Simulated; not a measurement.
# Timings for C4H6B2Cl2: r²SCAN, CCSD(T) and more

C4H6B2Cl2 (SMILES BC#CC(C)B(Cl)Cl) has 14 atoms, and is taken here as neutral and with spin multiplicity 1. A run at the CCSD(T)/def2-SVP level (150 basis functions) needed 33 s, on 4 threads of an Arm Neoverse V1. Every run below took under a minute.

Neighbour distances include: B–Cl 1.76 Å, C–C 1.23 to 1.54 Å, B–C 1.50 to 1.60 Å, C–H 1.10 to 1.11 Å. Single points, run with an electronic-structure code. Each run used 4 threads of an Arm Neoverse V1.

| Method | Basis | Energy (hartree) | Correlation energy (hartree) | Wall time | Notes |
| --- | --- | --- | --- | --- | --- |
| MP2 | def2-TZVPP (354 functions) | −1124.66675 | −1.20940 | 15 s | 16 frozen orbitals |
| CCSD(T) | def2-SVP (150 functions) | −1123.98826 | −1.06303 | 33 s | 16 frozen orbitals |

No cost ratio is given, since the runs differ in settings.

Another geometry was used too. Neighbour distances include: B–Cl 1.71 to 1.72 Å, C–C 1.21 to 1.54 Å, B–C 1.49 to 1.61 Å, C–H 1.09 to 1.10 Å. Single point, run with an electronic-structure code. Settings: def2-SVP (150 functions); no search from other starts. r²SCAN-D4 took 2.1 s on 4 threads of an Arm Neoverse V1. Result: energy −1125.52680 hartree.

The CCSD(T)/def2-SVP run was launched with `dft run input.yaml --threads 4 --pin off --max-ram 7830MiB --events-out events.jsonl --progress --plain --runs-dir runs`.

Each time is the wall time of a single run on a shared host, where other jobs can slow it. The times of the program are those of a development build of December 2026. Unless noted, its times include a search for a lower state from other starts. Results belong to these settings; their convergence is not shown here.
